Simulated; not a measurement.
# How long does r²SCAN take for RbZr2Si3?

The system is a crystal of composition RbZr2Si3. A run at the r²SCAN level (6 atoms, 8×8×4 k mesh) finished in 87 s, on 1 thread of an Arm Neoverse V1.

Cell: 6 atoms, space group Pmm2, edges of 3.617, 3.866 and 10.565 Å, angles of 90°, 24.62 Å³ per atom. Single points with forces and stress, run with an electronic-structure code. Settings: an 8×8×4 k mesh; no spin polarisation. Each one ran with 1 thread of an Arm Neoverse V1.
- PBE (plane waves to 420 eV with PAW; also bands on a path, DOS, Bader charges, populations and fields on a grid): 3.6 min; no gap, pressure 0.0 GPa, largest force 0.004 eV/Å
- r²SCAN (plane waves to 500 eV with PAW): 87 s; no gap, pressure −0.6 GPa, largest force 0.151 eV/Å

No cost ratio is given, since the runs differ in settings.

The r²SCAN run was launched with `dft run input.yaml --threads 1 --pin off --max-ram 2560MiB --backend cpu --events-out ev --progress --plain --runs-dir out`.

Each time is the wall time of a single run on a shared host, where other jobs can slow it. The program was a development build of December 2026, and later builds may differ in speed. Results belong to these settings; their convergence is not shown here.
